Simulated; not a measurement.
Ba2ZrTiO6 at 5 levels of theory: results, times and hardware

The system is a crystal of composition Ba2ZrTiO6. A run at the HSE06 level (10 atoms, 4×2×4 k mesh) finished in 63 s, on one NVIDIA H100 GPU and 2 threads of an AMD EPYC 7R13 (Zen 3). Every run below took under five minutes.

Cell: 10 atoms, space group Pmm2, edges of 4.114, 8.133 and 4.181 Å, angles of 90°, 13.99 Å³ per atom. Single points with forces, stress and bands on a path, run with an electronic-structure code. Settings: no spin polarisation.

Method  Basis        k mesh  Gap (eV)  Pressure (GPa)  Largest force (eV/Å)  Wall time  Hardware
PBE     PAW, 420 eV  6×4×6   2.42      2.8             0.140                 29 s       2 threads, AMD EPYC 7R13 (Zen 3)
r²SCAN  PAW, 500 eV  6×4×6   2.83      0.0             0.003                 37 s       2 threads, AMD EPYC 7R13 (Zen 3)
HSE06   PAW, 420 eV  4×2×4   3.91      −1.7            0.336                 63 s       1 × NVIDIA H100 + 2 threads, AMD EPYC 7R13 (Zen 3)
PBE0    PAW, 420 eV  4×2×4   4.66      −1.8            0.342                 66 s       1 × NVIDIA H100 + 2 threads, AMD EPYC 7R13 (Zen 3)

No ratio to PBE is drawn for r²SCAN, HSE06 or PBE0, since the runs differ in hardware or settings.

Starting cell: 10 atoms, space group Pmm2, edges of 4.137, 8.174 and 4.218 Å, angles of 90°, 14.26 Å³ per atom. Relaxations of cell and atoms, computed with an electronic-structure code. Settings: a 6×4×6 k mesh; no spin polarisation. Each run used 2 threads of an AMD EPYC 7R13 (Zen 3).

Method  Basis        Relaxed volume (Å³/atom)  Gap (eV)  Wall time
PBEsol  PAW, 420 eV  13.72                     2.41      2.0 min
r²SCAN  PAW, 500 eV  13.99                     2.83      2.8 min

No ratio is drawn from the two times, since the runs differ in settings.

The r²SCAN (relaxation) run was launched with:
    dft run input.yaml --threads 2 --pin off --max-ram 29491MiB --backend cpu --events-out ev --progress --plain --runs-dir out

Times are wall-clock times, each measured once on a host shared with other jobs, which makes it rough. Other jobs may have used the GPU too. The times of the program are those of a development build of December 2026. Gaps are read on the k mesh, which can miss the band edges. The results hold for the settings shown, and need not be converged.
